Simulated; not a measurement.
# The cost of calculations on Ti5Si2S

The system is a crystal of composition Ti5Si2S. A run at the r²SCAN level (16 atoms, 8×8×8 k mesh) needed 2.1 min, on 1 thread of an Intel Xeon Platinum 8488C (Sapphire Rapids). Every run below took under five minutes.

Cell: 16 atoms, space group I4/mcm, edges of 7.337 Å, angles of 96.9°, 96.9° and 139.3°, 15.09 Å³ per atom. Single points with forces and stress, computed with an electronic-structure code. Settings: an 8×8×8 k mesh; no spin polarisation. Each one ran with 1 thread of an Intel Xeon Platinum 8488C (Sapphire Rapids).
- PBE (plane waves to 420 eV with PAW; also bands on a path, DOS, populations and fields on a grid): 4.0 min; no gap, pressure 0.0 GPa, largest force 0.004 eV/Å
- r²SCAN (plane waves to 500 eV with PAW): 2.1 min; no gap, pressure −1.1 GPa, largest force 0.062 eV/Å

No ratio is drawn from the two times, since the runs differ in settings.

The r²SCAN run was launched with `dft run input.yaml --threads 1 --pin off --max-ram 2560MiB --backend cpu --events-out ev --progress --plain --runs-dir out`.

Each time is the wall time of a single run on a shared host, where other jobs can slow it. The program was a development build of December 2026, and later builds may differ in speed. The results hold for the settings shown, and need not be converged.
